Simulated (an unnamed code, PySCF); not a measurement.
C7H5FO2: results and run times by method

C7H5FO2 (SMILES CC1=C(F)C(=O)C=CC1=O) has 15 atoms, and is taken here as neutral and with spin multiplicity 1. A run at the CCSD(T)/def2-SVP level (165 basis functions) needed 1.8 min in the unnamed code, on 2 threads of an Intel Xeon Platinum 8488C (Sapphire Rapids).

Neighbour distances: C–F 1.32 Å, C–O 1.21 Å, C–C 1.34 to 1.49 Å, C–H 1.09 to 1.10 Å. Single points, computed with the unnamed code. Each run used 2 threads of an Intel Xeon Platinum 8488C (Sapphire Rapids).

Method   Basis                       Energy (hartree)  Correlation energy (hartree)  Wall time  Notes
MP2      def2-TZVPP (380 functions)  −519.10819        −1.78437                      28 s       10 frozen orbitals
CCSD(T)  def2-SVP (165 functions)    −518.25758        −1.53905                      1.8 min    10 frozen orbitals

No cost ratio is given, since the runs differ in settings.

Another geometry was used too. Neighbour distances: C–F 1.34 Å, C–O 1.21 Å, C–C 1.33 to 1.49 Å, C–H 1.08 to 1.09 Å. TDDFT calculation with polarisability, run with PySCF 2.14.0 (with in-house routines). Settings: def2-SVPD (249 functions); density fitting; PBE0 (6 singlets and 2 triplets). Result: lowest singlet excitation 2.70 eV, HOMO–LUMO gap 4.41 eV.

Neighbour distances: C–F 1.34 Å, C–O 1.21 Å, C–C 1.33 to 1.49 Å, C–H 1.08 to 1.09 Å. Single point, computed with the unnamed code. Settings: def2-SVP (165 functions); no search from other starts. r²SCAN-D4 took 2.8 s on 2 threads of an Intel Xeon Platinum 8488C (Sapphire Rapids). Result: energy −519.35469 hartree, HOMO–LUMO gap 2.27 eV.

The CCSD(T)/def2-SVP run was launched with:
    dft run input.yaml --threads 2 --pin off --max-ram 5220MiB --events-out events.jsonl --progress --plain --runs-dir runs

Times are wall-clock times, each measured once on a host shared with other jobs, which makes it rough. The unnamed code was a development build of December 2026, and later builds may differ in speed. Unless noted, its times include a search for a lower state from other starts. The results hold for the settings shown, and need not be converged.
